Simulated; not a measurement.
# What HF and r²SCAN cost for AlSi2H4OCl

AlSi2H4OCl has 9 atoms, and is taken here as neutral and with spin multiplicity 1. A run at the r²SCAN-D4/def2-SVP level (106 basis functions) took 2.9 s, on 2 threads of an Arm Neoverse V1. Every run below took under ten seconds.

Neighbour distances include: Si–Cl 2.03 Å, Si–Si 2.45 Å, Al–Si 2.53 to 2.85 Å, Si–O 1.58 Å. Single points, run with an electronic-structure code. Each run used 2 threads of an Arm Neoverse V1.
- r²SCAN-D4 (def2-SVP, 106 functions; no search from other starts): 2.9 s; energy −1358.70587 hartree
- HF (STO-3G, 45 functions): 0.24 s; energy −1341.03025 hartree

No cost ratio is given, since the runs differ in settings.

The r²SCAN-D4/def2-SVP run was launched with `dft run input.yaml --threads 2 --pin off --max-ram 4350MiB --events-out events.jsonl --progress --plain --runs-dir runs`.

Times are wall-clock times, each measured once on a shared host, where other jobs can slow it. The times of the program are those of a development build of December 2026. Unless noted, its times include a search for a lower state from other starts. Results belong to these settings; their convergence is not shown here.
